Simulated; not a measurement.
# The cost of calculations on Mo4Si

Mo4Si has 5 atoms, and is taken here as neutral and with spin multiplicity 1. A run at the RPA@PBE/def2-TZVP level (197 basis functions) needed 8.0 s, on 4 threads of an Arm Neoverse V2, building on an earlier run.

Neighbour distances: Mo–Mo 2.22 to 2.88 Å, Mo–Si 2.49 to 2.51 Å. Single points, run with an electronic-structure code. Settings: no search from other starts. Each one ran with 4 threads of an Arm Neoverse V2.

| Method | Basis | Energy (hartree) | Correlation energy (hartree) | HOMO–LUMO gap (eV) | Dipole (D) | Wall time | Notes |
| --- | --- | --- | --- | --- | --- | --- | --- |
| PBE-D4 | def2-TZVP (197 functions) | −562.32363 | – | 0.61 | 2.38 | 3.9 s | core potential; started from an earlier run; also forces |
| B97M-V | def2-TZVP (197 functions) | −562.18443 | – | 0.61 | – | 14 s | core potential; started from an earlier run |
| r²SCAN-D4 | def2-TZVP (197 functions) | −562.39991 | – | 0.93 | – | 7.0 s | core potential; started from an earlier run |
| HF | STO-3G (117 functions) | −16029.03907 | – | 8.02 | – | 6.5 s |  |
| HSE06-D4 | def2-TZVP (197 functions) | −562.08249 | – | 1.45 | – | 5.5 s | core potential; started from an earlier run |
| PBE0-D4 | def2-TZVP (197 functions) | −562.08598 | – | 2.18 | – | 6.5 s | core potential; started from an earlier run |
| MP2 | def2-TZVP (197 functions) | −561.02742 | −2.39271 | – | – | 12 s | 5 frozen orbitals; core potential; started from an earlier run |
| RPA@PBE | def2-TZVP (197 functions) | −561.32902 | −2.79832 | – | – | 8.0 s | 5 frozen orbitals; core potential; started from an earlier run |

No ratio to PBE-D4/def2-TZVP is drawn for the higher levels, since the runs differ in settings.

The RPA@PBE/def2-TZVP run was launched with `dft run in.yaml --threads 4 --pin off --events-out ev --progress --plain --max-ram 4787MiB`.

Times are wall-clock times, each measured once on a shared host, where other jobs can slow it. The program was a development build of December 2026, and later builds may differ in speed. The results hold for the settings shown, and need not be converged.
